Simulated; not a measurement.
# How long does r²SCAN take for CH2BClFNa?

CH2BClFNa has 7 atoms, and is taken here as neutral and with spin multiplicity 1. A run at the r²SCAN-D4/def2-SVP level (85 basis functions) needed 6.0 s, on 1 thread of an AMD EPYC (Zen 3).

Neighbour distances include: Na–Cl 2.52 Å, C–Cl 1.77 Å, Na–C 2.35 Å, Na–B 2.49 Å. Single points, computed with an electronic-structure code. Each one ran with 1 thread of an AMD EPYC (Zen 3).
- r²SCAN-D4 (def2-SVP, 85 functions; no search from other starts): 6.0 s; energy −786.08056 hartree
- HF (STO-3G, 35 functions): 0.62 s; energy −775.47216 hartree

No cost ratio is given, since the runs differ in settings.

The r²SCAN-D4/def2-SVP run was launched with `dft run input.yaml --threads 1 --pin off --max-ram 2610MiB --events-out events.jsonl --progress --plain --runs-dir runs`.

Times are wall-clock times, each measured once on a host shared with other jobs, which makes it rough. The program was a development build of December 2026, and later builds may differ in speed. Unless noted, its times include a search for a lower state from other starts. The results hold for the settings shown, and need not be converged.
